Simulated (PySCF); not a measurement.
The cost of calculations on C5H7N2

C5H7N2 (SMILES CCc1cc[n-]n1) has 14 atoms, and is taken here with a charge of −1 and with spin multiplicity 1. An NMR calculation at the PBE0/pcSseg-1 level (154 basis functions) needed 24 s in PySCF, on 1 thread of an Intel Xeon Platinum 8488C (Sapphire Rapids). Every run below took under five minutes.

Neighbour distances: N–N 1.34 Å, C–N 1.33 to 1.34 Å, C–C 1.39 to 1.53 Å, C–H 1.08 to 1.10 Å. NMR calculations with field gradients, computed with PySCF 2.14.0 (with in-house routines). Settings: density fitting. Each one ran with 1 thread of an Intel Xeon Platinum 8488C (Sapphire Rapids).

Method  Basis                         Mean C shielding (ppm)  Mean H shielding (ppm)  HOMO–LUMO gap (eV)  Wall time  Notes
PW91    aug-pcSseg-1 (245 functions)  94.0                    28.41                   2.10                66 s       also a triplet excitation
PBE0    pcSseg-1 (154 functions)      99.8                    28.70                   6.17                24 s

No cost ratio is given, since the runs differ in settings.

Times are wall-clock times, each measured once on a shared host, where other jobs can slow it. Results belong to these settings; their convergence is not shown here.
